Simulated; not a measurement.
# CH6BN: results and run times by method

CH6BN (SMILES BCN) has 9 atoms, and is taken here as neutral and with spin multiplicity 1. A run at the CCSD(T)/def2-TZVPP level (177 basis functions) finished in 26 s, on 2 threads of an Arm Neoverse V1.

Neighbour distances include: C–N 1.45 Å, B–C 1.54 Å, N–H 1.01 Å, C–H 1.10 to 1.12 Å. Single points, run with an electronic-structure code. Settings: def2-TZVPP (177 functions). Each run used 2 threads of an Arm Neoverse V1.
- PBE-D4: 1.4 s; energy −121.15618 hartree
- r²SCAN-D4: 2.8 s; energy −121.24938 hartree
- B3LYP-D4: 1.9 s; energy −121.34830 hartree
- PBE0-D4: 1.9 s; energy −121.17699 hartree, HOMO–LUMO gap 5.65 eV
- ωB97M-V: 6.0 s; energy −121.25920 hartree
- CCSD(T) (3 frozen orbitals): 26 s; energy −121.05937 hartree, correlation energy −0.54982 hartree

At the same numerical settings on the same kind of machine, r²SCAN-D4 took about 2.0 times as long as PBE-D4, ωB97M-V about 4.3 times and CCSD(T) about 19 times.

The CCSD(T) run was launched with `dft run in.yaml --threads 2 --pin off --events-out ev --progress --plain --max-ram 4352MiB`.

Times are wall-clock times, each measured once on a host shared with other jobs, which makes it rough. The times of the program are those of a development build of December 2026. Unless noted, its times include a search for a lower state from other starts. Results belong to these settings; their convergence is not shown here.
